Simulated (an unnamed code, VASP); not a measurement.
# Cd2S2: results and run times by method

The system is an interface cell of composition Cd2S2. A run at the HSE06 level (4 atoms, 4×3×4 k mesh) finished in 21 min in VASP, with 1 MPI rank on an Intel Xeon.

Cell: 4 atoms, edges of 4.119, 5.824 and 4.119 Å, angles of 90°. Single points with forces and stress, run with VASP 6.6.1. Settings: no spin polarisation.
- PBEsol (plane waves to 400 eV with PAW (Cd, S); 6×4×6 mesh; also fields on a grid): 64 s with 1 MPI rank on an AMD EPYC (Zen 3); gap 1.01 eV
- r²SCAN (plane waves to 440 eV with PAW (Cd, S); 4×3×4 mesh): 1.7 min with 1 MPI rank on an Intel Xeon Platinum 8481C (Sapphire Rapids); gap 1.60 eV
- HSE06 (plane waves to 400 eV with PAW (Cd, S); 4×3×4 mesh): 21 min with 1 MPI rank on an Intel Xeon; gap 2.18 eV

No ratio to PBEsol is drawn for r²SCAN or HSE06, since the runs differ in hardware and settings. The times of r²SCAN and HSE06 include a first step with PBE, which took 24 s and 11 s.

Another structure of this composition: 4 atoms, edges of 4.124, 4.124 and 6.711 Å, angles of 90°, 90° and 120°. Single point with forces, populations and analysis of states, run with the unnamed code. Settings: plane waves to 420 eV with PAW; a 4×4×2 k mesh; noncollinear spin. HSE06+SOC result: gap 2.25 eV, largest force 0.006 eV/Å.

Each step of the HSE06 run was launched with `mpirun -np 1 vasp_std > vasp.out`.

Times are wall-clock times, each measured once on a host shared with other jobs, which makes it rough. The unnamed code was a development build of December 2026. Gaps lie between the cell's highest filled and lowest empty level on the k mesh. The results hold for the settings shown, and need not be converged.
